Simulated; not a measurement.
# Timings for SiI2: LDA, CCSD(T) and more

SiI2 has 3 atoms, and is taken here as neutral and with spin multiplicity 1. A run at the CCSD(T)/def2-TZVPP level (142 basis functions) finished in 9.5 s, on 4 threads of an Arm Neoverse V2, building on an earlier run. Every run below took under ten seconds.

Neighbour distances: Si–I 2.48 Å. Single points, run with an electronic-structure code. Settings: no search from other starts; core potential; started from an earlier run. Each one ran with 4 threads of an Arm Neoverse V2.

| Method | Basis | Energy (hartree) | Correlation energy (hartree) | HOMO–LUMO gap (eV) | Wall time | Notes |
| --- | --- | --- | --- | --- | --- | --- |
| LDA | def2-TZVP (137 functions) | −882.99281 | – | 2.19 | 0.55 s |  |
| BLYP-D4 | def2-TZVP (137 functions) | −884.87580 | – | 2.23 | 0.85 s |  |
| r²SCAN-D4 | def2-TZVP (137 functions) | −885.17358 | – | 2.44 | 2.0 s |  |
| HF | def2-TZVP (137 functions) | −882.31094 | – | 8.93 | 1.1 s |  |
| B3LYP-D4 | def2-TZVP (137 functions) | −885.18533 | – | 3.53 | 1.3 s |  |
| BHLYP-D4 | def2-TZVP (137 functions) | −884.87809 | – | 5.54 | 1.7 s |  |
| PBE0-D4 | def2-TZVP (137 functions) | −884.87868 | – | 3.85 | 1.3 s |  |
| B2PLYP | def2-TZVP (137 functions) | −884.51403 | – | – | 2.7 s | 13 frozen orbitals |
| MP2 | def2-TZVP (137 functions) | −883.39793 | −1.08697 | – | 1.8 s | 13 frozen orbitals |
| RPA@PBE | def2-TZVP (137 functions) | −883.66899 | −1.39626 | – | 2.5 s | 13 frozen orbitals |
| CCSD(T) | def2-TZVPP (142 functions) | −883.37716 | −1.06596 | – | 9.5 s | 13 frozen orbitals |

No ratio to LDA/def2-TZVP is drawn for the higher levels, because of different settings or a start from an earlier run.

The CCSD(T)/def2-TZVPP run was launched with `dft run in.yaml --threads 4 --pin off --events-out ev --progress --plain --max-ram 3916MiB`.

Each time is the wall time of a single run on a host shared with other jobs, which makes it rough. The times of the program are those of a development build of December 2026. The results hold for the settings shown, and need not be converged.
